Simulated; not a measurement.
# The cost of calculations on Zn16NHO15

The system is a supercell of composition Zn16NHO15 with a charge of −1 per cell. A run at the HSE06 level (33 atoms, 1×1×1 shifted k mesh) took 90 s, on 8 threads of an Arm Neoverse V2, building on an earlier run. Every run below took under five minutes.

Cell: 33 atoms, edges of 6.560, 6.560 and 10.588 Å, angles of 90°, 90° and 120°, 11.96 Å³ per atom. Single points with forces, computed with an electronic-structure code. Settings: a 1×1×1 shifted k mesh; spin-polarised; total moment held. Hardware for each run: 8 threads of an Arm Neoverse V2.

| Method | Basis | Gap (eV) | Largest force (eV/Å) | Net moment (μB) | Wall time | Notes |
| --- | --- | --- | --- | --- | --- | --- |
| LDA | PAW (an earlier set), 420 eV | 0.07 | 0.468 | 1.00 | 6.4 s |  |
| PBE | PAW (an earlier set), 550 eV | 0.10 | 0.013 | 1.00 | 9.3 s |  |
| r²SCAN | PAW (an earlier set), 500 eV | 0.12 | 0.327 | 1.00 | 14 s |  |
| HSE06 | PAW (an earlier set), 420 eV | 0.57 | 0.451 | 1.00 | 90 s | started from an earlier run; also populations, field gradients and analysis of states |

No ratio to PBE is drawn for r²SCAN or HSE06, since the runs differ in settings. From LDA to HSE06 the gap goes from 0.07 to 0.57 eV. At one k point in this cell, the results of HSE06 may be off.

The HSE06 run was launched with `dft run input.yaml --threads 8 --pin off --max-ram 19783MiB --backend cpu --events-out ev --progress --plain --runs-dir out`.

Times are wall-clock times, each measured once on a host shared with other jobs, which makes it rough. The program was a development build of December 2026, and later builds may differ in speed. With spin, its times can include a search for a lower state. Gaps lie between the cell's highest filled and lowest empty level on the k mesh. The 1×1×1 mesh is coarse, and a denser one would cost more. The results hold for the settings shown, and need not be converged.
